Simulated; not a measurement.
# Timings for Ru2N: PBEsol and r²SCAN

The system is a crystal of composition Ru2N. A relaxation of cell and atoms at the r²SCAN level (3 atoms, 18×18×18 k mesh) took 4.8 min, on 1 thread of an Intel Xeon Platinum 8259CL (Cascade Lake).

Starting cell: 3 atoms, space group R-3m, edges of 5.272 Å, angles of 30.2°, 10.98 Å³ per atom. Relaxation of cell and atoms, computed with an electronic-structure code. Settings: plane waves to 500 eV with PAW; an 18×18×18 k mesh; no spin polarisation. r²SCAN took 4.8 min on 1 thread of an Intel Xeon Platinum 8259CL (Cascade Lake). Result: relaxed volume 10.99 Å³/atom, no gap.

Starting cell: 3 atoms, space group R-3m, edges of 5.050 Å, angles of 32.1°, 10.78 Å³ per atom. Relaxation of cell and atoms, computed with an electronic-structure code. Settings: plane waves to 420 eV with PAW; an 18×18×18 k mesh; no spin polarisation. PBEsol took 2.6 min on 1 thread of an AMD EPYC 7R43 (Zen 3). Result: relaxed volume 10.80 Å³/atom, no gap.

The r²SCAN run was launched with `dft run input.yaml --threads 1 --pin off --max-ram 2560MiB --backend cpu --events-out ev --progress --plain --runs-dir out`.

Times are wall-clock times, each measured once on a host shared with other jobs, which makes it rough. The times of the program are those of a development build of December 2026. Results belong to these settings; their convergence is not shown here.
